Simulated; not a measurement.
# CHGaP: results and run times by method

CHGaP has 4 atoms, and is taken here with a charge of +1 and with spin multiplicity 5, which need not be its ground state. A run at the CCSDT(Q)/cc-pVDZ level (64 basis functions) took 1.7 min, on 1 thread of an Intel Xeon at 2.5 GHz.

Neighbour distances: Ga–P 2.35 Å, Ga–C 1.92 Å, P–H 1.43 Å. Single points, run with an electronic-structure code. Settings: cc-pVDZ (64 functions). Each one ran with 1 thread of an Intel Xeon at 2.5 GHz.

| Method | Energy (hartree) | Correlation energy (hartree) | Wall time | Notes |
| --- | --- | --- | --- | --- |
| LDA | −2299.69126 | – | 2.6 s | unrestricted |
| PBE | −2303.86990 | – | 4.6 s | unrestricted |
| B97M-V | −2303.91702 | – | 13 s | unrestricted |
| r²SCAN | −2304.31475 | – | 9.5 s | unrestricted; also forces |
| HF | −2302.00662 | – | 12 s | unrestricted |
| B3LYP | −2304.43624 | – | 6.0 s | unrestricted |
| PBE0 | −2303.94289 | – | 8.5 s | unrestricted; also forces |
| ωB97M-V | −2304.22819 | – | 24 s | unrestricted; also forces |
| B2PLYP | −2303.78389 | – | 7.5 s | 20 frozen orbitals; unrestricted |
| MP2 | −2302.19227 | −0.19185 | 6.0 s | 20 frozen orbitals; restricted open-shell |
| RPA@PBE | −2302.35673 | −0.39886 | 8.0 s | 20 frozen orbitals; unrestricted |
| CCSD(T) | −2302.24373 | −0.23711 | 26 s | 20 frozen orbitals; unrestricted; also forces |
| CCSDT(Q) | −2302.24645 | −0.23983 | 1.7 min | 20 frozen orbitals; unrestricted |

No ratio to PBE is drawn for the higher levels, because of different settings or searches for a lower state. CCSDT(Q) lies 2.72 millihartree below CCSD(T).

The CCSDT(Q) run was launched with `dft run in.yaml --threads 1 --pin off --events-out ev --progress --plain --max-ram 2393MiB`.

Each time is the wall time of a single run on a host shared with other jobs, which makes it rough. The times of the program are those of a development build of December 2026. Unless noted, its times include a search for a lower state from other starts. Results belong to these settings; their convergence is not shown here.
